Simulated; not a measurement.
# How long does CCSD(T) take for C4H6GaNO?

C4H6GaNO has 13 atoms, and is taken here as neutral and with spin multiplicity 1. A run at the CCSD(T)/def2-SVP level (146 basis functions) needed 64 s, on 2 threads of an Intel Xeon Platinum 8488C (Sapphire Rapids). Every run below took under five minutes.

Neighbour distances include: Ga–O 1.97 Å, Ga–N 2.24 Å, Ga–C 1.96 Å, C–O 1.28 Å. Single points, run with an electronic-structure code. Each one ran with 2 threads of an Intel Xeon Platinum 8488C (Sapphire Rapids).

| Method | Basis | Energy (hartree) | Correlation energy (hartree) | HOMO–LUMO gap (eV) | Dipole (D) | Wall time | Notes |
| --- | --- | --- | --- | --- | --- | --- | --- |
| PBE0 | def2-SVPD (209 functions) | −2209.84326 | – | 5.79 | 2.05 | 12 s | also forces |
| MP2 | def2-TZVPP (318 functions) | −2208.94423 | −1.29570 | – | – | 22 s | 15 frozen orbitals |
| CCSD(T) | def2-SVP (146 functions) | −2208.22439 | −1.15388 | – | – | 64 s | 15 frozen orbitals |

No ratio to PBE0/def2-SVPD is drawn for MP2/def2-TZVPP or CCSD(T)/def2-SVP, since the runs differ in settings.

Another geometry was used too. Neighbour distances include: Ga–O 1.96 Å, Ga–N 2.11 Å, Ga–C 2.02 Å, C–O 1.28 Å. Single point, computed with an electronic-structure code. Settings: def2-SVP (146 functions); no search from other starts. r²SCAN-D4 took 3.0 s on 2 threads of an Intel Xeon Platinum 8488C (Sapphire Rapids). Result: energy −2210.24563 hartree, HOMO–LUMO gap 3.99 eV.

The CCSD(T)/def2-SVP run was launched with `dft run input.yaml --threads 2 --pin off --max-ram 5220MiB --events-out events.jsonl --progress --plain --runs-dir runs`.

Each time is the wall time of a single run on a host shared with other jobs, which makes it rough. The times of the program are those of a development build of December 2026. Unless noted, its times include a search for a lower state from other starts. Results belong to these settings; their convergence is not shown here.
